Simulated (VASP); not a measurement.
How long does r²SCAN take for Ta3W?

The system is a crystal of composition Ta3W. A relaxation of cell and atoms at the r²SCAN level (4 atoms, 12×12×12 k mesh) needed 18 min in VASP, with 1 MPI rank on an Intel Xeon.

Starting cell: 4 atoms, space group Fm-3m, edges of 4.620 Å, angles of 60°, 17.44 Å³ per atom. Relaxations of cell and atoms, computed with VASP 6.6.1. Settings: plane waves to 600 eV with PAW (Ta_pv, W_sv); no spin polarisation.

Method  k mesh         Relaxed volume (Å³/atom)  Gap (eV)  Wall time  Hardware                                               Notes
LDA     4×4×4 shifted  16.72                     none      17 min     1 MPI rank, Intel Xeon Platinum 8259CL (Cascade Lake)  symmetry off
PBEsol  12×12×12       17.08                     none      7.0 min    1 MPI rank, Intel Xeon 6975P-C (Granite Rapids)
r²SCAN  12×12×12       17.43                     none      18 min     1 MPI rank, Intel Xeon

No ratio to LDA is drawn for r²SCAN, since the runs differ in hardware and settings. The cell relaxes to 17.43 Å³ per atom with r²SCAN, against 17.08 with PBEsol. The time of r²SCAN includes a first step with PBE, which took 81 s.

Each step of the r²SCAN run was launched with:
    mpirun -np 1 vasp_std > vasp.out

Each time is the wall time of a single run on a shared host, where other jobs can slow it. The results hold for the settings shown, and need not be converged.
